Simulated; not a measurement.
# How long does CCSD(T) take for HfSe2?

HfSe2 has 3 atoms, and is taken here with a charge of −1 and with spin multiplicity 4, which need not be its ground state. A run at the CCSD(T)/def2-SVPD level (117 basis functions) needed 32 s, on 4 threads of an Arm Neoverse V1, building on an earlier run. Every run below took under five minutes.

Neighbour distances: Hf–Se 2.46 Å. Single points, computed with an electronic-structure code. Settings: unrestricted; no search from other starts; core potential; started from an earlier run. Each one ran with 4 threads of an Arm Neoverse V1.

| Method | Basis | Energy (hartree) | Correlation energy (hartree) | Wall time | Notes |
| --- | --- | --- | --- | --- | --- |
| PBE-D4 | def2-TZVPD (157 functions) | −4850.51294 | – | 29 s |  |
| r²SCAN-D4 | def2-TZVPD (157 functions) | −4851.20908 | – | 29 s |  |
| HF | def2-TZVPD (157 functions) | −4847.25749 | – | 29 s |  |
| HSE06-D4 | def2-TZVPD (157 functions) | −4850.63160 | – | 15 s |  |
| PBE0-D4 | def2-TZVPD (157 functions) | −4850.62588 | – | 15 s |  |
| ωB97M-V | def2-TZVPD (157 functions) | −4850.84062 | – | 83 s |  |
| PBE-QIDH | def2-TZVPD (157 functions) | −4849.88574 | – | 18 s | 18 frozen orbitals |
| MP2 | def2-TZVPD (157 functions) | −4848.02790 | −0.77041 | 27 s | 18 frozen orbitals |
| RPA@PBE | def2-TZVPD (157 functions) | −4848.36576 | −1.17613 | 33 s | 18 frozen orbitals |
| CCSD(T) | def2-SVPD (117 functions) | −4847.34393 | −0.68899 | 32 s | 18 frozen orbitals |

No ratio to PBE-D4/def2-TZVPD is drawn for the higher levels, because of different settings or a start from an earlier run. The highest filled level lies above zero in at least one run, where the extra charge is then held only by the finite basis.

The CCSD(T)/def2-SVPD run was launched with `dft run in.yaml --threads 4 --pin off --events-out ev --progress --plain --max-ram 3916MiB`.

Times are wall-clock times, each measured once on a host shared with other jobs, which makes it rough. The program was a development build of December 2026, and later builds may differ in speed. The results hold for the settings shown, and need not be converged.
